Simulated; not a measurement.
# How long does PBE0 take for WNH9?

WNH9 has 11 atoms, and is taken here as neutral and with spin multiplicity 1. A geometry optimisation at the PBE0/def2-SVP level (91 basis functions) finished in 92 s, on 2 threads of an Arm Neoverse N1.

Neighbour distances at the start: W–N 2.03 Å, W–H 1.67 to 1.72 Å, N–H 1.01 Å, H–H 0.72 Å. No bond of normal length joins WNH7 and H2, which come within 2.27 Å. Geometry optimisation, computed with an electronic-structure code. Settings: def2-SVP (91 functions); core potential. PBE0 took 92 s on 2 threads of an Arm Neoverse N1. Result: energy −127.02881 hartree, dipole 2.03 D.

Neighbour distances at the start: W–N 2.04 Å, W–H 1.68 to 1.73 Å, N–H 1.03 Å, H–H 0.73 Å. No bond of normal length joins WNH7 and H2, which come within 2.27 Å. Geometry optimisation, computed with an electronic-structure code. Settings: def2-SVP (91 functions); core potential. PBE took 68 s on 2 threads of an Arm Neoverse V1. Result: energy −127.08472 hartree, dipole 2.26 D.

The PBE0 run was launched with `dft run input.yaml --threads 2 --pin off --max-ram 3072MiB --backend cpu --events-out ev --progress --plain --runs-dir out`.

Each time is the wall time of a single run on a shared host, where other jobs can slow it. The times of the program are those of a development build of December 2026. Unless noted, its times include a search for a lower state from other starts. Results belong to these settings; their convergence is not shown here.
